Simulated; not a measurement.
The cost of calculations on Mg2Cl2

Mg2Cl2 has 4 atoms, and is taken here as neutral and with spin multiplicity 3, which need not be its ground state. A run at the PBE0-D4/def2-TZVP level (138 basis functions) finished in 2.8 s, on 4 threads of an Arm Neoverse V1. Every run below took under ten seconds.

Neighbour distances: Mg–Cl 2.34 Å, Mg–Mg 3.23 Å. Single points, run with an electronic-structure code. Settings: def2-TZVP (138 functions); unrestricted; no search from other starts. Hardware for each run: 4 threads of an Arm Neoverse V1.

Method     Energy (hartree)  Wall time  Notes
PBE-D4     −1320.09948       2.1 s      started from an earlier run
r²SCAN-D4  −1320.61709       6.5 s      started from an earlier run
PBE0-D4    −1320.21491       2.8 s

No ratio to PBE-D4 is drawn for r²SCAN-D4 or PBE0-D4, because of different settings or a start from an earlier run.

The PBE0-D4 run was launched with:
    dft run in.yaml --threads 4 --pin off --events-out ev --progress --plain --max-ram 3916MiB

Each time is the wall time of a single run on a shared host, where other jobs can slow it. The times of the program are those of a development build of December 2026. Results belong to these settings; their convergence is not shown here.
